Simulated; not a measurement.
# The cost of calculations on GeSiH4O

GeSiH4O has 7 atoms, and is taken here as neutral and with spin multiplicity 1. A run at the CCSD(T)/def2-TZVPP level (177 basis functions) finished in 66 s, on 2 threads of an Arm Neoverse V1. Every run below took under five minutes.

Neighbour distances include: Ge–Si 2.26 Å, Si–O 1.64 Å, Ge–H 1.55 Å, Si–H 1.50 Å. Single points, run with an electronic-structure code. Settings: def2-TZVPP (177 functions). Each one ran with 2 threads of an Arm Neoverse V1.

| Method | Energy (hartree) | Correlation energy (hartree) | HOMO–LUMO gap (eV) | Wall time | Notes |
| --- | --- | --- | --- | --- | --- |
| PBE-D4 | −2443.62070 | – | – | 2.2 s |  |
| r²SCAN-D4 | −2444.08916 | – | – | 4.7 s |  |
| B3LYP-D4 | −2444.24146 | – | – | 3.6 s |  |
| PBE0-D4 | −2443.69676 | – | 3.90 | 3.4 s |  |
| ωB97M-V | −2443.98848 | – | – | 12 s |  |
| CCSD(T) | −2442.18439 | −0.66796 | – | 66 s | 15 frozen orbitals |

On like hardware and at like settings, r²SCAN-D4 took about 2.1 times as long as PBE-D4, ωB97M-V about 5.2 times and CCSD(T) about 30 times.

The CCSD(T) run was launched with `dft run in.yaml --threads 2 --pin off --events-out ev --progress --plain --max-ram 4352MiB`.

Each time is the wall time of a single run on a shared host, where other jobs can slow it. The times of the program are those of a development build of December 2026. Unless noted, its times include a search for a lower state from other starts. The results hold for the settings shown, and need not be converged.
